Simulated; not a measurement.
# Timings for Ta2: PBE, B2PLYP and more

Ta2 has 2 atoms, and is taken here with a charge of +1 and with spin multiplicity 6, which need not be its ground state. A run at the B2PLYP/def2-QZVPP level (162 basis functions) finished in 28 s, on one NVIDIA H100 GPU and 2 threads of an AMD EPYC 7R13 (Zen 3).

Neighbour distances: Ta–Ta 2.42 Å. Single points, computed with an electronic-structure code. Settings: unrestricted; core potential.

| Method | Basis | Energy (hartree) | Correlation energy (hartree) | Wall time | Hardware | Notes |
| --- | --- | --- | --- | --- | --- | --- |
| PBE | def2-SVP (64 functions) | −113.60548 | – | 28 s | 1 thread, Arm Neoverse V2 |  |
| r²SCAN | def2-SVP (64 functions) | −113.58444 | – | 3.0 min | 1 thread, Arm Neoverse V2 |  |
| HF | def2-SVP (64 functions) | −112.34534 | – | 11 s | 1 thread, Arm Neoverse V2 |  |
| B3LYP | def2-SVP (64 functions) | −113.56203 | – | 39 s | 1 thread, Arm Neoverse V2 |  |
| PBE0 | def2-SVP (64 functions) | −113.49736 | – | 26 s | 1 thread, Arm Neoverse V2 |  |
| ωB97M-V | def2-SVP (64 functions) | −113.32343 | – | 3.0 min | 1 thread, Arm Neoverse V2 |  |
| B2PLYP | def2-SVP (64 functions) | −113.14393 | – | 49 s | 1 thread, Arm Neoverse V2 | 8 frozen orbitals |
| B2PLYP | def2-QZVPP (162 functions) | −113.18080 | – | 28 s | 1 × NVIDIA H100 + 2 threads, AMD EPYC 7R13 (Zen 3) | 8 frozen orbitals |
| RPA@PBE | def2-SVP (64 functions) | −112.65952 | −0.41507 | 31 s | 1 thread, Arm Neoverse V2 | 8 frozen orbitals |

No ratio to PBE/def2-SVP is drawn for the higher levels, because of different hardware or settings or searches for a lower state. ⟨S²⟩ of the unrestricted determinant reaches 9.41, against 8.75 for a pure spin state. A busy host probably lengthened the run of B2PLYP/def2-QZVPP.

The B2PLYP/def2-QZVPP run was launched with `dft run in.yaml --threads 2 --pin off --events-out ev --progress --plain --max-ram 24576MiB --backend cuda --devices 0, --max-vram 18GiB`.

Times are wall-clock times, each measured once on a host shared with other jobs, which makes it rough. Other jobs may have used the GPU too. The times of the program are those of a development build of December 2026. Unless noted, its times include a search for a lower state from other starts. The results hold for the settings shown, and need not be converged.
